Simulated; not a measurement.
# The cost of calculations on CH6FSi2

CH6FSi2 (SMILES C[SiH](F)[SiH2-]) has 10 atoms, and is taken here with a charge of −1 and with spin multiplicity 3, which need not be its ground state. A run at the PBE0/def2-TZVPD level (217 basis functions) finished in 29 s, on 2 threads of an Arm Neoverse V2. Every run below took under a minute.

Neighbour distances include: Si–Si 2.34 Å, Si–F 1.72 Å, Si–C 1.92 Å, Si–H 1.53 to 1.55 Å. Single point, computed with an electronic-structure code. Settings: def2-TZVPD (217 functions); unrestricted. PBE0 took 29 s on 2 threads of an Arm Neoverse V2. Result: energy −720.19519 hartree.

Another geometry was used too. Neighbour distances include: Si–Si 2.23 Å, Si–F 1.70 Å, Si–C 1.90 Å, Si–H 1.49 to 1.50 Å. Single point, run with an electronic-structure code. Settings: def2-SVPD (139 functions); unrestricted; no search from other starts. r²SCAN-D4 took 5.7 s on 2 threads of an Arm Neoverse V2. Result: energy −720.11095 hartree.

The PBE0/def2-TZVPD run was launched with `dft run input.yaml --threads 2 --pin off --max-ram 4350MiB --events-out events.jsonl --progress --plain --runs-dir runs`.

Times are wall-clock times, each measured once on a host shared with other jobs, which makes it rough. The times of the program are those of a development build of December 2026. Unless noted, its times include a search for a lower state from other starts. The results hold for the settings shown, and need not be converged.
